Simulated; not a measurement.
# The cost of calculations on CoAl47O72

The system is a supercell of composition CoAl47O72. A run at the HSE06 level (120 atoms, 1×1×1 shifted k mesh) finished in 23 s, on one NVIDIA GB200 GPU and 8 threads of an Arm Neoverse V2. Every run below took under a minute.

Cell: 120 atoms, edges of 9.548, 9.548 and 13.014 Å, angles of 90°, 90° and 120°, 8.56 Å³ per atom. Single points with forces, populations and analysis of states, run with an electronic-structure code. Settings: a 1×1×1 shifted k mesh; no spin polarisation; symmetry off. Hardware for each run: one NVIDIA GB200 GPU and 8 threads of an Arm Neoverse V2.

| Method | Basis | Gap (eV) | Largest force (eV/Å) | Wall time |
| --- | --- | --- | --- | --- |
| r²SCAN | PAW, 500 eV | 2.83 | 0.137 | 4.1 s |
| HSE06 | PAW, 420 eV | 5.20 | 0.142 | 23 s |

No cost ratio is given, since the runs differ in settings.

The HSE06 run was launched with `dft run in.yaml --threads 8 --pin off --max-ram 118750MiB --runs-dir r --events-out ev --progress --plain --backend cuda --devices 0, --max-vram 170GiB`.

Times are wall-clock times, each measured once on a shared host, where other jobs can slow it. Other jobs may have used the GPU too. The program was a development build of December 2026, and later builds may differ in speed. Gaps lie between the cell's highest filled and lowest empty level on the k mesh. The 1×1×1 mesh is coarse, and a denser one would cost more. The results hold for the settings shown, and need not be converged.
